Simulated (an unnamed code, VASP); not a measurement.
# Hg2Al: results and run times by method

The system is a crystal of composition Hg2Al. A relaxation of cell and atoms at the r²SCAN level (3 atoms, 6×6×6 k mesh) finished in 28 s in the unnamed code, on 1 thread of an Arm Neoverse V2.

Starting cell: 3 atoms, space group P6/mmm, edges of 4.339, 4.339 and 3.146 Å, angles of 90°, 90° and 120°, 17.10 Å³ per atom. Relaxation of cell and atoms, run with the unnamed code. Settings: plane waves to 500 eV with PAW; a 6×6×6 k mesh; no spin polarisation. r²SCAN took 28 s on 1 thread of an Arm Neoverse V2. Result: relaxed volume 23.08 Å³/atom, no gap.

Another cell: 3 atoms, space group P6/mmm, edges of 4.905, 4.905 and 3.118 Å, angles of 90°, 90° and 120°, 21.66 Å³ per atom. Single point with forces and stress, computed with VASP 6.6.1. Settings: plane waves to 500 eV with PAW (Al, Hg); a 6×6×6 k mesh; no spin polarisation; PBEsol. Result: no gap, pressure 0.4 GPa.

The r²SCAN run was launched with `dft run input.yaml --threads 1 --pin off --max-ram 2560MiB --backend cpu --events-out ev --progress --plain --runs-dir out`.

Times are wall-clock times, each measured once on a shared host, where other jobs can slow it. The unnamed code was a development build of December 2026, and later builds may differ in speed. The results hold for the settings shown, and need not be converged.
